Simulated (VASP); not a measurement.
# The cost of calculations on Tc3Sn

The system is a crystal of composition Tc3Sn. A run at the r²SCAN level (4 atoms, 7×7×7 k mesh) took 3.0 min in VASP, with 1 MPI rank on an AMD EPYC 7R13 (Zen 3).

Cell: 4 atoms, space group Fm-3m, edges of 4.486 Å, angles of 60°, 15.96 Å³ per atom. Single points, run with VASP 6.6.1. Settings: plane waves to 520 eV with PAW (Sn_d, Tc_pv); a 7×7×7 k mesh; no spin polarisation. Each one ran with 1 MPI rank on an AMD EPYC 7R13 (Zen 3).
- PBE: 41 s; no gap, pressure −2.2 GPa
- RPBE: 46 s; no gap, pressure 1.3 GPa
- r²SCAN: 3.0 min; no gap, pressure −6.2 GPa

On like hardware and at like settings, r²SCAN took about 4.0 times as long as RPBE. The time of r²SCAN includes a first step with PBE, which took 36 s.

Each step of the r²SCAN run was launched with `mpirun -np 1 vasp_std > vasp.out`.

Times are wall-clock times, each measured once on a shared host, where other jobs can slow it. The results hold for the settings shown, and need not be converged.
